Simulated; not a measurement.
# What r²SCAN and CCSD(T) cost for ZnGeNH4

ZnGeNH4 has 7 atoms, and is taken here with a charge of +1 and with spin multiplicity 1. A run at the CCSD(T)/def2-TZVP level (151 basis functions) took 76 s, on 2 threads of an Arm Neoverse V1. Every run below took under five minutes.

Neighbour distances: Zn–Ge 2.52 Å, Ge–N 1.75 Å, Ge–H 1.50 Å, N–H 1.01 Å. Single points, run with an electronic-structure code. Each run used 2 threads of an Arm Neoverse V1.
- r²SCAN-D4 (def2-SVP, 97 functions; no search from other starts): 1.8 s; energy −3912.68323 hartree
- HF (STO-3G, 45 functions): 1.5 s; energy −3864.96446 hartree

No cost ratio is given, since the runs differ in settings.

Another geometry was used too. Neighbour distances: Zn–Ge 2.66 Å, Ge–N 1.78 Å, Ge–H 1.53 Å, N–H 1.02 Å. Single point, computed with an electronic-structure code. Settings: def2-TZVP (151 functions). CCSD(T) (15 frozen orbitals) took 76 s on 2 threads of an Arm Neoverse V1. Result: energy −3910.81468 hartree, correlation energy −1.07540 hartree.

The CCSD(T)/def2-TZVP run was launched with `dft run input.yaml --threads 2 --pin off --max-ram 4350MiB --events-out events.jsonl --progress --plain --runs-dir runs`.

Each time is the wall time of a single run on a host shared with other jobs, which makes it rough. The times of the program are those of a development build of December 2026. Unless noted, its times include a search for a lower state from other starts. Results belong to these settings; their convergence is not shown here.
